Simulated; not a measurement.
The cost of calculations on Al4Te4Cl4

Al4Te4Cl4 has 12 atoms, and is taken here as neutral and with spin multiplicity 1. A run at the RPA@PBE/def2-SVP level (248 basis functions) needed 25 s, on 4 threads of an Arm Neoverse V2, building on an earlier run. Every run below took under a minute.

Neighbour distances: Al–Te 2.68 Å, Al–Cl 2.12 Å. Single points, run with an electronic-structure code. Settings: def2-SVP (248 functions); no search from other starts; core potential; started from an earlier run. Each run used 4 threads of an Arm Neoverse V2.

Method     Energy (hartree)  Correlation energy (hartree)  HOMO–LUMO gap (eV)  Wall time  Notes
PBE-D4     −3881.16012       –                             4.09                10 s
r²SCAN-D4  −3882.67713       –                             4.60                23 s
PBE0-D4    −3881.48766       –                             5.80                19 s       also forces
MP2        −3874.72089       −1.24039                      –                   18 s       56 frozen orbitals
RPA@PBE    −3875.31609       −1.94635                      –                   25 s       56 frozen orbitals

No ratio to PBE-D4 is drawn for the higher levels, because of different settings or a start from an earlier run.

The RPA@PBE run was launched with:
    dft run in.yaml --threads 4 --pin off --events-out ev --progress --plain --max-ram 6963MiB

Each time is the wall time of a single run on a host shared with other jobs, which makes it rough. The times of the program are those of a development build of December 2026. Results belong to these settings; their convergence is not shown here.
